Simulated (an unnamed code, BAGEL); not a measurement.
CH4AlNO at 2 levels of theory: results, times and hardware

CH4AlNO has 8 atoms, and is taken here with a charge of +1 and with spin multiplicity 2. A run at the r²SCAN0-D4/6-31G* level (68 basis functions) finished in 4.0 s in the unnamed code, on 2 threads of an AMD EPYC 7B13 (Zen 3).

Neighbour distances include: Al–C 2.01 Å, C–O 1.22 Å, C–N 1.36 Å, Al–H 1.58 to 1.59 Å. Single point with forces, run with the unnamed code. Settings: 6-31G* (68 functions); unrestricted. r²SCAN0-D4 took 4.0 s on 2 threads of an AMD EPYC 7B13 (Zen 3). Result: energy −412.41300 hartree.

Neighbour distances include: Al–C 2.01 Å, C–O 1.22 Å, C–N 1.36 Å, Al–H 1.58 to 1.59 Å. Single point, run with BAGEL 1.2.2. Settings: cc-pVDZ (80 functions); unrestricted; density fitting with qzvpp-jkfit. HF took 2.9 s on 1 thread of an Arm Neoverse V1. Result: energy −411.14709 hartree.

The r²SCAN0-D4/6-31G* run was launched with:
    dft run in.yaml --threads 2 --pin off --events-out ev --progress --plain --max-ram 4352MiB

Times are wall-clock times, each measured once on a shared host, where other jobs can slow it. The unnamed code was a development build of December 2026, and later builds may differ in speed. Unless noted, its times include a search for a lower state from other starts. The results hold for the settings shown, and need not be converged.
